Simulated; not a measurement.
# CH5BLiS at 2 levels of theory: results, times and hardware

CH5BLiS has 9 atoms, and is taken here with a charge of +1 and with spin multiplicity 1. A run at the r²SCAN-D4/def2-SVP level (80 basis functions) took 1.9 s, on 1 thread of an Intel Xeon Platinum 8259CL (Cascade Lake). Every run below took under ten seconds.

Neighbour distances include: C–S 1.86 Å, B–S 2.02 Å, Li–S 2.44 Å, B–C 1.57 Å. Single points, run with an electronic-structure code. Hardware for each run: 1 thread of an Intel Xeon Platinum 8259CL (Cascade Lake).

| Method | Basis | Energy (hartree) | Wall time | Notes |
| --- | --- | --- | --- | --- |
| r²SCAN-D4 | def2-SVP (80 functions) | −471.18334 | 1.9 s | no search from other starts |
| HF | STO-3G (29 functions) | −465.04488 | 0.20 s |  |

No ratio is drawn from the two times, since the runs differ in settings.

The r²SCAN-D4/def2-SVP run was launched with `dft run input.yaml --threads 1 --pin off --max-ram 2610MiB --events-out events.jsonl --progress --plain --runs-dir runs`.

Times are wall-clock times, each measured once on a host shared with other jobs, which makes it rough. The times of the program are those of a development build of December 2026. Unless noted, its times include a search for a lower state from other starts. Results belong to these settings; their convergence is not shown here.
